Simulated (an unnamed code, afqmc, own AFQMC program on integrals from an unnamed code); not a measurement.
# NaLi at 14 levels of theory: results, times and hardware

NaLi has 2 atoms, and is taken here with a charge of −1 and with spin multiplicity 2. A run at the full CI/aug-cc-pVTZ level (96 basis functions) took 41 s in the unnamed code, on 1 thread of an Intel Xeon at 2.8 GHz.

Neighbour distances: Na–Li 3.32 Å. The geometry need not be a minimum. Single points, computed with the unnamed code.

| Method | Basis | Energy (hartree) | Correlation energy (hartree) | Wall time | Hardware | Notes |
| --- | --- | --- | --- | --- | --- | --- |
| PBE | aug-cc-pVTZ (96 functions) | −169.67627 | – | 22 s | 1 thread, Intel Xeon at 2.8 GHz | unrestricted |
| B97M-V | aug-cc-pVTZ (96 functions) | −169.79812 | – | 91 s | 1 thread, Intel Xeon at 2.8 GHz | unrestricted |
| r²SCAN | aug-cc-pVTZ (96 functions) | −169.77583 | – | 38 s | 1 thread, Intel Xeon at 2.8 GHz | unrestricted |
| HF | aug-cc-pVTZ (96 functions) | −169.30976 | – | 4.1 s | 1 thread, Intel Xeon at 2.8 GHz | unrestricted |
| B3LYP | aug-cc-pVTZ (96 functions) | −169.83541 | – | 22 s | 1 thread, Intel Xeon at 2.8 GHz | unrestricted |
| PBE0 | aug-cc-pVTZ (96 functions) | −169.69473 | – | 23 s | 1 thread, Intel Xeon at 2.8 GHz | unrestricted |
| ωB97M-V | aug-cc-pVTZ (96 functions) | −169.77621 | – | 38 s | 1 thread, Intel Xeon at 2.8 GHz | unrestricted |
| B2PLYP | aug-cc-pVTZ (96 functions) | −169.67348 | – | 28 s | 1 thread, Intel Xeon at 2.8 GHz | 6 frozen orbitals; unrestricted |
| MP2 | def2-SVPD (30 functions) | −169.24481 | −0.02068 | 0.64 s | 1 thread, Arm Neoverse V1 | 6 frozen orbitals; restricted open-shell; also forces |
| RPA@PBE | aug-cc-pVTZ (96 functions) | −169.37750 | −0.08113 | 41 s | 1 thread, Intel Xeon at 2.8 GHz | 6 frozen orbitals; unrestricted |
| CCSD(T) | def2-mTZVP (22 functions) | −169.41108 | −0.12509 | 0.82 s | 1 thread, Arm Neoverse V1 | no frozen orbitals; restricted open-shell; no search from other starts |
| CCSDT(Q) | def2-mTZVP (22 functions) | −169.31843 | −0.03271 | 1.5 s | 1 thread, Arm Neoverse V1 | 6 frozen orbitals; restricted open-shell |
| full CI | aug-cc-pVTZ (96 functions) | −169.33885 | – | 41 s | 1 thread, Intel Xeon at 2.8 GHz | 6 frozen orbitals; restricted open-shell |

No ratio to PBE/aug-cc-pVTZ is drawn for the higher levels, because of different hardware or settings or searches for a lower state. The highest filled level lies above zero in at least one run, where the extra charge is then held only by the finite basis. ⟨S²⟩ of the unrestricted determinant reaches 1.24, against 0.75 for a pure spin state. The T1 diagnostic reaches 0.095, so coupled cluster is less dependable here than usual.

The geometry is the same as above. Single point, computed with afqmc (an in-house AFQMC program). Settings: aug-cc-pVDZ (50 functions); restricted open-shell; 3 correlated electrons; integrals made beforehand. AFQMC/HF (phaseless, with the HF trial state; statistical error 0.60 millihartree) result: energy −169.32802 hartree.

The full CI/aug-cc-pVTZ run was launched with `dft run in.yaml --threads 1 --pin off --events-out ev --progress --plain --max-ram 2393MiB`.

Times are wall-clock times, each measured once on a host shared with other jobs, which makes it rough. The times of the unnamed code are those of a development build of December 2026. Unless noted, its times include a search for a lower state from other starts. Results belong to these settings; their convergence is not shown here.
